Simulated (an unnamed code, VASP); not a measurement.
Al2O3: results and run times by method

The system is a crystal of composition Al2O3. A run at the G₀W₀@PBE level (10 atoms, 4×4×4 k mesh) finished in 9.8 s in the unnamed code, on one NVIDIA H100 GPU and 2 threads of an AMD EPYC 7R13 (Zen 3).

Cell: 10 atoms, space group R-3c, edges of 5.130 Å, angles of 55.3°, 8.50 Å³ per atom. Single points, run with the unnamed code. Settings: no spin polarisation.

Method    Basis                         k mesh  Gap (eV)  Pressure (GPa)  Largest force (eV/Å)  Wall time  Hardware                                            Notes
PBE       all-electron LAPW             4×4×4   6.22      7.4             0.029                 24 s       8 threads, AMD EPYC (Zen 3)                         also forces and stress
PBEsol    PAW (an earlier set), 420 eV  4×4×4   6.12      1.6             0.086                 2.5 s      2 threads, Intel Xeon at 2.3 GHz                    also forces, stress, populations and field gradients
r²SCAN    PAW, 500 eV                   6×6×6   7.11      −0.2            0.059                 6.8 s      2 threads, Arm Neoverse V2                          also forces and stress
HSE06     PAW (an earlier set), 420 eV  4×4×4   8.08      −1.3            0.083                 45 s       2 threads, Intel Xeon at 2.3 GHz                    also forces, stress, populations and field gradients
PBE0      PAW, 420 eV                   4×4×4   8.83      −1.2            0.066                 29 s       1 × NVIDIA H100 + 2 threads, AMD EPYC 7R13 (Zen 3)  also forces, stress and bands on a path
G₀W₀@PBE  PAW, 420 eV                   4×4×4   8.67      –               –                     9.8 s      1 × NVIDIA H100 + 2 threads, AMD EPYC 7R13 (Zen 3)  164 empty bands; screening to 90 eV; contour deformation

On like hardware and at like settings, HSE06 took about 18 times as long as PBEsol. No ratio to PBEsol is drawn for r²SCAN, PBE0 or G₀W₀@PBE, since the runs differ in hardware and settings. The gap is 1.96 eV wider with HSE06 than with PBEsol. The 8.67 eV of G₀W₀@PBE is a quasiparticle gap; its starting point has 6.22 eV.

The starting cell is the same as above. Relaxations of cell and atoms, run with VASP 6.6.1. Settings: plane waves to 600 eV with PAW (Al, O); a 9×9×7 k mesh; no spin polarisation.

Method        Relaxed volume (Å³/atom)  Gap (eV)
PBE           8.74                      5.88
r²SCAN        8.47                      7.20
r²SCAN+rVV10  8.43                      7.20

No ratio to PBE is drawn for r²SCAN or r²SCAN+rVV10, because of different hardware or settings or possibly different numbers of steps. The cell relaxes to 8.47 Å³ per atom with r²SCAN, against 8.74 with PBE. A busy host probably lengthened the run of PBE.

The r²SCAN+rVV10 run was launched with:
    mpirun -np 1 vasp_std > vasp.out

Times are wall-clock times, each measured once on a host shared with other jobs, which makes it rough. Other jobs may have used the GPU too. The times of the unnamed code are those of a development build of December 2026. Gaps are read on the k mesh, which can miss the band edges. The results hold for the settings shown, and need not be converged.
